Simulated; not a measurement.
What PBE and PBE0 cost for Cu2N4H8

Cu2N4H8 has 14 atoms, and is taken here with a charge of +1 and with spin multiplicity 2. A run at the PBE0-D4/def2-TZVP level (262 basis functions) took 65 s, on 4 threads of an Intel Xeon at 2.8 GHz. Every run below took under five minutes.

Neighbour distances: Cu–Cu 2.95 Å, Cu–N 1.82 to 2.00 Å, N–H 1.03 Å. Single points, run with an electronic-structure code. Settings: def2-TZVP (262 functions); unrestricted; no search from other starts. Hardware for each run: 4 threads of an Intel Xeon at 2.8 GHz.

Method     Energy (hartree)  Wall time  Notes
PBE-D4     −3504.02480       8.5 s      started from an earlier run
r²SCAN-D4  −3504.61892       29 s       started from an earlier run
PBE0-D4    −3503.97890       65 s

No ratio to PBE-D4 is drawn for r²SCAN-D4 or PBE0-D4, because of different settings or a start from an earlier run. ⟨S²⟩ of the unrestricted determinant reaches 1.34, against 0.75 for a pure spin state.

The PBE0-D4 run was launched with:
    dft run in.yaml --threads 4 --pin off --events-out ev --progress --plain --max-ram 4787MiB

Each time is the wall time of a single run on a shared host, where other jobs can slow it. The program was a development build of December 2026, and later builds may differ in speed. Results belong to these settings; their convergence is not shown here.
